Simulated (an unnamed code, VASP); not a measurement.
# How long does r²SCAN take for Rb2PtTe3?

The system is a crystal of composition Rb2PtTe3. A relaxation of cell and atoms at the r²SCAN+rVV10 level (6 atoms, 4×4×4 k mesh) took 46 s in the unnamed code, on 2 threads of an AMD EPYC 7R13 (Zen 3).

Starting cell: 6 atoms, space group R-3m, edges of 5.872 Å, angles of 69.3°, 28.52 Å³ per atom. Relaxation of cell and atoms, computed with the unnamed code. Further output: fields on a grid. Settings: plane waves to 500 eV with PAW; a 4×4×4 k mesh; no spin polarisation. r²SCAN+rVV10 took 46 s on 2 threads of an AMD EPYC 7R13 (Zen 3). Result: relaxed volume 29.23 Å³/atom, no gap.

The cell is the same as at the start above. Single point with forces and stress, computed with VASP 6.6.1. Settings: plane waves to 500 eV with PAW (Pt, Rb_sv, Te); a 4×4×4 k mesh; no spin polarisation; PBEsol. Result: no gap, pressure 0.1 GPa.

The r²SCAN+rVV10 run was launched with `dft run input.yaml --threads 2 --pin off --max-ram 20275MiB --backend cpu --events-out ev --progress --plain --runs-dir out`.

Each time is the wall time of a single run on a shared host, where other jobs can slow it. The unnamed code was a development build of December 2026, and later builds may differ in speed. The results hold for the settings shown, and need not be converged.
